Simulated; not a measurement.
# Au4H6 at 8 levels of theory: results, times and hardware

Au4H6 has 10 atoms, and is taken here with a charge of −1 and with spin multiplicity 2. A run at the RPA@PBE/def2-TZVPD level (226 basis functions) took 28 s, on 4 threads of an Arm Neoverse V1, building on an earlier run. Every run below took under a minute.

Neighbour distances: Au–Au 2.80 to 3.13 Å, Au–H 1.61 to 1.82 Å. Single points, computed with an electronic-structure code. Settings: def2-TZVPD (226 functions); unrestricted; no search from other starts; core potential; started from an earlier run. Hardware for each run: 4 threads of an Arm Neoverse V1.

| Method | Energy (hartree) | Correlation energy (hartree) | Wall time | Notes |
| --- | --- | --- | --- | --- |
| PBE-D4 | −546.85819 | – | 11 s | also forces |
| revPBE-D4 | −547.05668 | – | 9.5 s |  |
| r²SCAN-D4 | −546.93356 | – | 22 s |  |
| PBE0-D4 | −546.65572 | – | 19 s |  |
| ωB97M-V | −546.27874 | – | 53 s |  |
| B2PLYP | −545.87596 | – | 27 s | no frozen orbitals |
| MP2 | −544.60980 | −1.95810 | 18 s | no frozen orbitals |
| RPA@PBE | −545.07813 | −2.53503 | 28 s | no frozen orbitals |

No ratio to PBE-D4 is drawn for the higher levels, since the runs differ in settings.

The RPA@PBE run was launched with `dft run in.yaml --threads 4 --pin off --events-out ev --progress --plain --max-ram 4787MiB`.

Each time is the wall time of a single run on a host shared with other jobs, which makes it rough. The times of the program are those of a development build of December 2026. Results belong to these settings; their convergence is not shown here.
